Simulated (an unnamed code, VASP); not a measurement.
# AlN at 3 levels of theory: results, times and hardware

The system is a crystal of composition AlN. A run at the HSE06 level (2 atoms, 6×6×6 k mesh) finished in 5.5 min in VASP, with 1 MPI rank on an Intel Xeon Platinum 8375C (Ice Lake).

Cell: 2 atoms, space group Pm-3m, edges of 2.585 Å, angles of 90°, 8.64 Å³ per atom. Single points, computed with VASP 6.6.1. Settings: no spin polarisation.

| Method | Basis | k mesh | Gap (eV) | Pressure (GPa) | Wall time | Hardware | Notes |
| --- | --- | --- | --- | --- | --- | --- | --- |
| PBE | PAW (Al, N), 600 eV | 8×8×8 | none | 6.2 | 12 s | 1 MPI rank, Intel Xeon Platinum 8259CL (Cascade Lake) |  |
| r²SCAN | PAW (Al, N), 520 eV | 6×6×6 | none | −1.1 | 30 s | 1 MPI rank, Intel Xeon 6975P-C (Granite Rapids) |  |
| HSE06 | PAW (Al, N), 520 eV | 6×6×6 | none | −2.5 | 5.5 min | 1 MPI rank, Intel Xeon Platinum 8375C (Ice Lake) | also fields on a grid |

No ratio to PBE is drawn for r²SCAN or HSE06, since the runs differ in hardware and settings. The times of r²SCAN and HSE06 include a first step with PBE, which took 6.7 s and 2.2 s.

Starting cell: 2 atoms, space group Pm-3m, edges of 2.584 Å, angles of 90°, 8.63 Å³ per atom. Relaxation of cell and atoms, run with the unnamed code. Settings: plane waves to 500 eV with PAW; a 22×22×22 k mesh; no spin polarisation; r²SCAN. Result: relaxed volume 8.65 Å³/atom, no gap.

Each step of the HSE06 run was launched with `mpirun -np 1 vasp_std > vasp.out`.

Times are wall-clock times, each measured once on a shared host, where other jobs can slow it. The unnamed code was a development build of December 2026. Results belong to these settings; their convergence is not shown here.
